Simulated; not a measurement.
O: results and run times by method

The system is a crystal of composition O. A run at the r²SCAN level (8 atoms, 8×4×16 k mesh) took 2.0 min, on 1 thread of an AMD EPYC 9R45 (Zen 5).

Cell: 8 atoms, space group Pnma, edges of 4.729, 9.168 and 2.427 Å, angles of 90°, 13.16 Å³ per atom. Single points with forces, stress, bands on a path, DOS, Bader charges, populations and fields on a grid, computed with an electronic-structure code. Settings: an 8×4×16 k mesh; no spin polarisation. Hardware for each run: 1 thread of an AMD EPYC 9R45 (Zen 5).

Method  Basis        Gap (eV)  Pressure (GPa)  Largest force (eV/Å)  Wall time
LDA     PAW, 420 eV  none      −7.8            1.246                 81 s
PBE     PAW, 420 eV  none      0.0             0.000                 62 s
r²SCAN  PAW, 500 eV  none      −4.1            0.784                 2.0 min

No ratio to PBE is drawn for r²SCAN, since the runs differ in settings.

The r²SCAN run was launched with:
    dft run input.yaml --threads 1 --pin off --max-ram 2560MiB --backend cpu --events-out ev --progress --plain --runs-dir out

Times are wall-clock times, each measured once on a host shared with other jobs, which makes it rough. The times of the program are those of a development build of December 2026. Results belong to these settings; their convergence is not shown here.
